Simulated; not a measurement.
# Timings for MnRu34: LDA, r²SCAN and more

The system is a supercell of composition MnRu34. A run at the r²SCAN level (35 atoms, 2×2×2 k mesh) took 45 s, on one NVIDIA H100 GPU and 2 threads of an AMD EPYC 7R13 (Zen 3). Every run below took under a minute.

Cell: 35 atoms, edges of 8.168, 8.168 and 8.574 Å, angles of 90°, 90° and 120°, 14.15 Å³ per atom. Single points with forces, computed with an electronic-structure code. Settings: a 2×2×2 k mesh; spin-polarised. Hardware for each run: one NVIDIA H100 GPU and 2 threads of an AMD EPYC 7R13 (Zen 3).

| Method | Basis | Gap (eV) | Largest force (eV/Å) | Net moment (μB) | Wall time |
| --- | --- | --- | --- | --- | --- |
| LDA | PAW (an earlier set), 420 eV | none | 0.253 | 1.76 | 23 s |
| PBEsol | PAW (an earlier set), 420 eV | none | 0.142 | 2.02 | 21 s |
| r²SCAN | PAW (an earlier set), 500 eV | none | 0.370 | 2.35 | 45 s |

No ratio to LDA is drawn for r²SCAN, since the runs differ in settings.

Each time is the wall time of a single run on a shared host, where other jobs can slow it. Other jobs may have used the GPU too. The program was a development build of December 2026, and later builds may differ in speed. With spin, its times can include a search for a lower state. Some runs may not have reached the lowest state. Results belong to these settings; their convergence is not shown here.
